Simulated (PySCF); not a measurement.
# C4H5NOSe at 2 levels of theory: results, times and hardware

C4H5NOSe (SMILES OCc1cn[se]c1) has 12 atoms, and is taken here as neutral and with spin multiplicity 1. An NMR calculation at the PBE0/pcSseg-1 level (168 basis functions) needed 29 s in PySCF, on 1 thread of an Arm Neoverse V1.

Neighbour distances include: N–Se 1.78 Å, C–Se 1.84 Å, C–O 1.41 Å, C–N 1.30 Å. NMR calculations with field gradients and fields on a grid, computed with PySCF 2.14.0 (with in-house routines). Settings: density fitting. Each run used 1 thread of an Arm Neoverse V1.

| Method | Basis | Mean C shielding (ppm) | Mean H shielding (ppm) | HOMO–LUMO gap (eV) | Wall time |
| --- | --- | --- | --- | --- | --- |
| LC-ωPBE | def2-SVP (141 functions) | 69.0 | 26.44 | 10.68 | 34 s |
| PBE0 | pcSseg-1 (168 functions) | 51.7 | 26.04 | 6.05 | 29 s |

No ratio is drawn from the two times, since the runs differ in settings.

Times are wall-clock times, each measured once on a shared host, where other jobs can slow it. Results belong to these settings; their convergence is not shown here.
